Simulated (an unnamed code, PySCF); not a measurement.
# What r²SCAN and CCSD(T) cost for C4H11BClP

C4H11BClP (SMILES C=C[B-]([PH3+])(Cl)CC) has 18 atoms, and is taken here as neutral and with spin multiplicity 1. A run at the CCSD(T)/def2-SVP level (161 basis functions) took 31 s in the unnamed code, on 4 threads of an Intel Xeon Platinum 8259CL (Cascade Lake).

Neighbour distances include: B–Cl 1.89 Å, B–P 2.04 Å, C–C 1.35 to 1.53 Å, B–C 1.60 to 1.61 Å. Single points, run with the unnamed code. Each one ran with 4 threads of an Intel Xeon Platinum 8259CL (Cascade Lake).

| Method | Basis | Energy (hartree) | Correlation energy (hartree) | Wall time | Notes |
| --- | --- | --- | --- | --- | --- |
| MP2 | def2-TZVPP (393 functions) | −984.05230 | −1.15696 | 16 s | 15 frozen orbitals |
| CCSD(T) | def2-SVP (161 functions) | −983.47291 | −1.04689 | 31 s | 15 frozen orbitals |

No cost ratio is given, since the runs differ in settings.

Another geometry was used too. Neighbour distances include: B–Cl 1.89 Å, B–P 1.97 Å, C–C 1.32 to 1.53 Å, B–C 1.58 to 1.62 Å. NMR calculation with field gradients, run with PySCF 2.14.0 (with in-house routines). Settings: pcSseg-1 (188 functions); density fitting; PBE0. Result: mean C shielding 108.5 ppm, mean H shielding 28.57 ppm, HOMO–LUMO gap 7.47 eV.

Another geometry was used too. Neighbour distances include: B–Cl 1.89 Å, B–P 1.98 Å, C–C 1.32 to 1.53 Å, B–C 1.59 to 1.61 Å. Single point, computed with the unnamed code. Settings: def2-SVP (161 functions); no search from other starts. r²SCAN-D4 took 2.4 s on 4 threads of an Intel Xeon Platinum 8259CL (Cascade Lake). Result: energy −984.90143 hartree.

The CCSD(T)/def2-SVP run was launched with `dft run input.yaml --threads 4 --pin off --max-ram 7830MiB --events-out events.jsonl --progress --plain --runs-dir runs`.

Times are wall-clock times, each measured once on a shared host, where other jobs can slow it. The unnamed code was a development build of December 2026, and later builds may differ in speed. Unless noted, its times include a search for a lower state from other starts. Results belong to these settings; their convergence is not shown here.
